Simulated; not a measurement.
# How long does LC-ωPBE take for CH2F3Si?

CH2F3Si (SMILES FC(F)(F)[SiH2+]) has 7 atoms, and is taken here with a charge of +1 and with spin multiplicity 1. A run at the LC-ωPBE/x2c-TZVPPall level (194 basis functions) needed 1.2 s, on 4 threads of an Intel Xeon Platinum 8488C (Sapphire Rapids). Every run below took under a minute.

Neighbour distances at the start: Si–C 2.01 Å, C–F 1.32 to 1.33 Å, Si–H 1.47 Å. Geometry optimisation, run with an electronic-structure code. Settings: def2-mTZVP (104 functions). BHLYP took 31 s on 2 threads of an Arm Neoverse N1. Result: energy −627.96062 hartree.

Another geometry was used too. Neighbour distances: Si–C 1.94 Å, C–F 1.34 to 1.35 Å, Si–H 1.48 Å. Single point, run with an electronic-structure code. Settings: x2c-TZVPPall (194 functions). LC-ωPBE took 1.2 s on 4 threads of an Intel Xeon Platinum 8488C (Sapphire Rapids). Result: energy −628.69144 hartree.

The LC-ωPBE/x2c-TZVPPall run was launched with `dft run in.yaml --threads 4 --pin off --events-out ev --progress --plain --max-ram 10444MiB`.

Times are wall-clock times, each measured once on a host shared with other jobs, which makes it rough. The times of the program are those of a development build of December 2026. Unless noted, its times include a search for a lower state from other starts. Results belong to these settings; their convergence is not shown here.
